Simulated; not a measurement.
# Li2Al5: results and run times by method

Li2Al5 has 7 atoms, and is taken here with a charge of −1 and with spin multiplicity 1. A run at the PBE0-D4/def2-TZVPD level (249 basis functions) finished in 13 s, on 4 threads of an Arm Neoverse N1, building on an earlier run.

Neighbour distances: Al–Al 2.52 to 2.68 Å, Li–Al 2.63 to 2.85 Å. Single points, run with an electronic-structure code. Settings: def2-TZVPD (249 functions); no search from other starts; started from an earlier run. Each one ran with 4 threads of an Arm Neoverse N1.

| Method | Energy (hartree) | HOMO–LUMO gap (eV) | Wall time |
| --- | --- | --- | --- |
| PBE-D4 | −1226.61134 | 0.58 | 7.5 s |
| PBE0-D4 | −1226.70822 | 1.68 | 13 s |

No ratio is drawn from the two times, because of a start from an earlier run. The highest filled level lies above zero in at least one run, where the extra charge is then held only by the finite basis.

The PBE0-D4 run was launched with `dft run in.yaml --threads 4 --pin off --events-out ev --progress --plain --max-ram 4787MiB`.

Times are wall-clock times, each measured once on a shared host, where other jobs can slow it. The program was a development build of December 2026, and later builds may differ in speed. The results hold for the settings shown, and need not be converged.
